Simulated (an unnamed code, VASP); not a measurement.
# What r²SCAN cost for K3BAs2

The system is a crystal of composition K3BAs2. A relaxation of cell and atoms at the r²SCAN+rVV10 level (6 atoms, 8×8×2 k mesh) took 70 s in the unnamed code, on 2 threads of an Arm Neoverse V2.

Starting cell: 6 atoms, space group P4/mmm, edges of 3.037, 3.037 and 14.830 Å, angles of 90°, 22.80 Å³ per atom. Relaxation of cell and atoms, computed with the unnamed code. Settings: plane waves to 500 eV with PAW; an 8×8×2 k mesh; no spin polarisation. r²SCAN+rVV10 took 70 s on 2 threads of an Arm Neoverse V2. Result: relaxed volume 23.41 Å³/atom, no gap.

The cell is the same as at the start above. Single point with forces and stress, computed with VASP 6.6.1. Settings: plane waves to 500 eV with PAW (As, B, K_sv); a 6×6×2 k mesh; no spin polarisation; PBEsol. Result: no gap, pressure 0.2 GPa.

The r²SCAN+rVV10 run was launched with `dft run input.yaml --threads 2 --pin off --max-ram 2211MiB --backend cpu --events-out ev --progress --plain --runs-dir out`.

Each time is the wall time of a single run on a host shared with other jobs, which makes it rough. The times of the unnamed code are those of a development build of December 2026. The results hold for the settings shown, and need not be converged.
